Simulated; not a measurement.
# What HF and r²SCAN cost for SnSi2H6

SnSi2H6 (SMILES [SiH][SnH2][SiH3]) has 9 atoms, and is taken here as neutral and with spin multiplicity 3, which need not be its ground state. A run at the r²SCAN-D4/def2-SVP level (92 basis functions) finished in 5.4 s, on 2 threads of an Intel Xeon Platinum 8259CL (Cascade Lake). Every run below took under ten seconds.

Neighbour distances: Sn–Si 2.62 to 2.76 Å, Sn–H 1.84 Å, Si–H 1.45 to 1.49 Å. Single points, computed with an electronic-structure code. Settings: unrestricted. Each run used 2 threads of an Intel Xeon Platinum 8259CL (Cascade Lake).
- r²SCAN-D4 (def2-SVP, 92 functions; no search from other starts; core potential): 5.4 s; energy −796.56671 hartree
- HF (STO-3G, 51 functions): 3.6 s; energy −6537.81511 hartree

No cost ratio is given, since the runs differ in settings.

The r²SCAN-D4/def2-SVP run was launched with `dft run input.yaml --threads 2 --pin off --max-ram 4350MiB --events-out events.jsonl --progress --plain --runs-dir runs`.

Each time is the wall time of a single run on a shared host, where other jobs can slow it. The program was a development build of December 2026, and later builds may differ in speed. Unless noted, its times include a search for a lower state from other starts. The results hold for the settings shown, and need not be converged.
